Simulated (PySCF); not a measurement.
C8H9N: results and run times by method

C8H9N (SMILES [H]N=Cc1cccc(C)c1) has 18 atoms, and is taken here as neutral and with spin multiplicity 1. An NMR calculation at the PBE0/pcSseg-1 level (198 basis functions) took 38 s in PySCF, on 1 thread of an Arm Neoverse V2. Every run below took under a minute.

Neighbour distances: C–N 1.26 Å, C–C 1.38 to 1.50 Å, N–H 1.02 Å, C–H 1.08 to 1.09 Å. NMR calculations, run with PySCF 2.14.0 (with in-house routines). Settings: pcSseg-1 (198 functions); density fitting. Hardware for each run: 1 thread of an Arm Neoverse V2.

Method     Mean C shielding (ppm)  Mean H shielding (ppm)  HOMO–LUMO gap (eV)  Wall time  Notes
CAM-B3LYP  55.3                    25.34                   8.07                38 s
PBE0       60.3                    25.24                   5.81                38 s       also field gradients and fields on a grid

No cost ratio is given, since the runs differ in settings.

Each time is the wall time of a single run on a host shared with other jobs, which makes it rough. The results hold for the settings shown, and need not be converged.
